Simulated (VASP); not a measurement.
# Sr2TlO2: results and run times by method

The system is a crystal of composition Sr2TlO2. A run at the r²SCAN level (5 atoms, 12×12×12 k mesh) needed 99 min in VASP, with 1 MPI rank on an Intel Xeon (Emerald Rapids).

Cell: 5 atoms, space group I4/mmm, edges of 7.134 Å, angles of 140°, 140° and 57.8°, 29.72 Å³ per atom. Single points with forces and stress, run with VASP 6.6.1. Settings: a 12×12×12 k mesh; no spin polarisation.
- PBE (plane waves to 600 eV with PAW (O, Sr_sv, Tl_d)): 25 min with 1 MPI rank on an Intel Xeon; no gap, pressure 0.2 GPa, largest force 0.030 eV/Å
- r²SCAN (plane waves to 660 eV with PAW (O, Sr_sv, Tl_d)): 99 min with 1 MPI rank on an Intel Xeon (Emerald Rapids); no gap, pressure −0.7 GPa, largest force 0.051 eV/Å

No ratio is drawn from the two times, since the runs differ in hardware and settings. The time of r²SCAN includes a first step with PBE, which took 27 min.

Each step of the r²SCAN run was launched with `mpirun -np 1 vasp_std > vasp.out`.

Times are wall-clock times, each measured once on a shared host, where other jobs can slow it. The results hold for the settings shown, and need not be converged.
